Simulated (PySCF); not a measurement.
# Timings for C2HF2Ga: r²SCAN, B2PLYP and more

C2HF2Ga (SMILES C#[C][Ga]([F])[F]) has 6 atoms, and is taken here as neutral and with spin multiplicity 1. A run at the B2PLYP/def2-SVP level (93 basis functions) took 31 s in PySCF, on 1 thread of an Intel Xeon at 2.7 GHz. Every run below took under a minute.

Neighbour distances: Ga–F 1.73 Å, Ga–C 1.87 Å, C–C 1.21 Å, C–H 1.07 Å. Single points, run with PySCF 2.14.0.

| Method | Basis | Energy (hartree) | HOMO–LUMO gap (eV) | Dipole (D) | Wall time | Hardware | Notes |
| --- | --- | --- | --- | --- | --- | --- | --- |
| r²SCAN | def2-SVP (93 functions) | −2200.76930 | 5.78 | 3.13 | 43 s | 1 thread, Arm Neoverse V1 |  |
| HF | def2-SVP (93 functions) | −2198.00757 | 13.33 | 3.65 | 19 s | 1 thread, Intel Xeon at 2.7 GHz | also forces |
| B3LYP | 6-31G* (90 functions) | −2201.12365 | 6.79 | 3.18 | 41 s | 1 thread, Intel Xeon at 2.7 GHz | also forces |
| PBE0 | def2-SVP (93 functions) | −2200.36864 | 7.42 | 3.19 | 43 s | 1 thread, Intel Xeon at 2.7 GHz | also forces |
| B2PLYP | def2-SVP (93 functions) | −2200.32099 | – | – | 31 s | 1 thread, Intel Xeon at 2.7 GHz | 13 frozen orbitals |

On like hardware and at like settings, PBE0/def2-SVP took about 2.3 times as long as HF/def2-SVP. No ratio to HF/def2-SVP is drawn for B3LYP/6-31G* or B2PLYP/def2-SVP, since the runs differ in settings.

The B2PLYP/def2-SVP run was launched with `OMP_NUM_THREADS=1 python run.py`.

Times are wall-clock times, each measured once on a host shared with other jobs, which makes it rough. Results belong to these settings; their convergence is not shown here.
